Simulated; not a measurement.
# The cost of calculations on C2H8OSSi

C2H8OSSi (SMILES C[Si](C)(O)S) has 13 atoms, and is taken here as neutral and with spin multiplicity 1. A run at the CCSD(T)/def2-TZVPP level (289 basis functions) finished in 3.3 min, on 4 threads of an Arm Neoverse V2.

Neighbour distances include: Si–S 2.14 Å, Si–O 1.65 Å, Si–C 1.86 Å, S–H 1.34 Å. Single points, computed with an electronic-structure code. Hardware for each run: 4 threads of an Arm Neoverse V2.

| Method | Basis | Energy (hartree) | Correlation energy (hartree) | HOMO–LUMO gap (eV) | Dipole (D) | Wall time | Notes |
| --- | --- | --- | --- | --- | --- | --- | --- |
| BLYP-D4 | def2-TZVPP (289 functions) | −844.08351 | – | 5.16 | – | 2.1 s |  |
| revPBE-D4 | def2-TZVPP (289 functions) | −843.97836 | – | 5.34 | – | 2.1 s |  |
| B97M-V | def2-TZVPP (289 functions) | −843.94307 | – | 5.87 | – | 9.0 s |  |
| r²SCAN-D4 | def2-TZVPP (289 functions) | −844.00000 | – | 6.08 | 2.99 | 4.8 s | also forces |
| BHLYP-D4 | def2-TZVPP (289 functions) | −844.05927 | – | 9.16 | – | 3.3 s |  |
| HSE06-D4 | def2-TZVPP (289 functions) | −843.68049 | – | 6.62 | – | 3.5 s |  |
| PBE0-D4 | def2-TZVPP (289 functions) | −843.70378 | – | 7.40 | – | 3.3 s |  |
| B2PLYP | def2-TZVPP (289 functions) | −843.76106 | – | – | – | 5.5 s | 13 frozen orbitals |
| MP2 | def2-QZVPP (551 functions) | −842.91786 | −0.96682 | – | – | 24 s | 13 frozen orbitals |
| RPA@PBE | def2-TZVPP (289 functions) | −843.36302 | −1.49753 | – | – | 5.5 s | 13 frozen orbitals |
| CCSD(T) | def2-TZVPP (289 functions) | −842.91361 | −0.99061 | – | – | 3.3 min | 13 frozen orbitals |

At the same numerical settings on the same kind of machine, B2PLYP/def2-TZVPP took about 2.6 times as long as BLYP-D4/def2-TZVPP, RPA@PBE/def2-TZVPP about 2.6 times and CCSD(T)/def2-TZVPP about 95 times. No ratio to BLYP-D4/def2-TZVPP is drawn for r²SCAN-D4/def2-TZVPP or MP2/def2-QZVPP, since the runs differ in settings.

The CCSD(T)/def2-TZVPP run was launched with `dft run in.yaml --threads 4 --pin off --events-out ev --progress --plain --max-ram 10444MiB`.

Each time is the wall time of a single run on a shared host, where other jobs can slow it. The times of the program are those of a development build of December 2026. Unless noted, its times include a search for a lower state from other starts. The results hold for the settings shown, and need not be converged.
